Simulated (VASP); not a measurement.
# Timings for Y3Hf: LDA and r²SCAN

The system is a crystal of composition Y3Hf. A run at the r²SCAN level (4 atoms, 4×4×4 k mesh) finished in 2.0 min in VASP, with 1 MPI rank on an Intel Xeon. Every run below took under five minutes.

Starting cell: 4 atoms, space group Pm-3m, edges of 4.935 Å, angles of 90°, 30.05 Å³ per atom. Relaxation of cell and atoms, computed with VASP 6.6.1. Settings: plane waves to 500 eV with PAW (Hf_pv, Y_sv); a 5×5×5 k mesh; no spin polarisation. LDA took 62 s with 1 MPI rank on an AMD EPYC (Zen 5). Result: relaxed volume 26.47 Å³/atom, no gap.

Another cell: 4 atoms, space group Pm-3m, edges of 4.909 Å, angles of 90°, 29.57 Å³ per atom. Single point, run with VASP 6.6.1. Settings: plane waves to 550 eV with PAW (Hf_pv, Y_sv); a 4×4×4 k mesh; no spin polarisation. r²SCAN took 2.0 min with 1 MPI rank on an Intel Xeon. Result: no gap, pressure 0.0 GPa.

The time of r²SCAN includes a first step with PBE, which took 37 s.

Each step of the r²SCAN run was launched with `mpirun -np 1 vasp_std > vasp.out`.

Each time is the wall time of a single run on a shared host, where other jobs can slow it. The results hold for the settings shown, and need not be converged.
